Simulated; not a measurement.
# Timings for PtB6: PBE, CCSD(T) and more

PtB6 has 7 atoms, and is taken here with a charge of +1 and with spin multiplicity 2. A run at the CCSD(T)/def2-SVP level (116 basis functions) finished in 20 s, on 4 threads of an Intel Xeon 6975P-C (Granite Rapids), building on an earlier run. Every run below took under a minute.

Neighbour distances: Pt–B 1.93 Å, B–B 1.60 to 1.78 Å. Single points, run with an electronic-structure code. Settings: unrestricted; no search from other starts; core potential; started from an earlier run. Each run used 4 threads of an Intel Xeon 6975P-C (Granite Rapids).

| Method | Basis | Energy (hartree) | Correlation energy (hartree) | Wall time | Notes |
| --- | --- | --- | --- | --- | --- |
| PBE-D4 | def2-TZVP (226 functions) | −267.85723 | – | 3.0 s | also forces |
| B97M-V | def2-TZVP (226 functions) | −268.09644 | – | 7.5 s |  |
| r²SCAN-D4 | def2-TZVP (226 functions) | −267.99039 | – | 5.5 s |  |
| LC-ωPBE | def2-TZVP (226 functions) | −267.83254 | – | 9.0 s |  |
| PBE0-D4 | def2-TZVP (226 functions) | −267.80797 | – | 4.8 s |  |
| ωB97X-V | def2-TZVP (226 functions) | −267.91480 | – | 9.0 s |  |
| MP2 | def2-TZVP (226 functions) | −267.07039 | −1.01840 | 3.9 s | 6 frozen orbitals |
| CCSD(T) | def2-SVP (116 functions) | −266.77609 | −0.89264 | 20 s | 6 frozen orbitals |

No ratio to PBE-D4/def2-TZVP is drawn for the higher levels, since the runs differ in settings. ⟨S²⟩ of the unrestricted determinant reaches 0.98, against 0.75 for a pure spin state.

The CCSD(T)/def2-SVP run was launched with `dft run in.yaml --threads 4 --pin off --events-out ev --progress --plain --max-ram 4787MiB`.

Times are wall-clock times, each measured once on a host shared with other jobs, which makes it rough. The program was a development build of December 2026, and later builds may differ in speed. The results hold for the settings shown, and need not be converged.
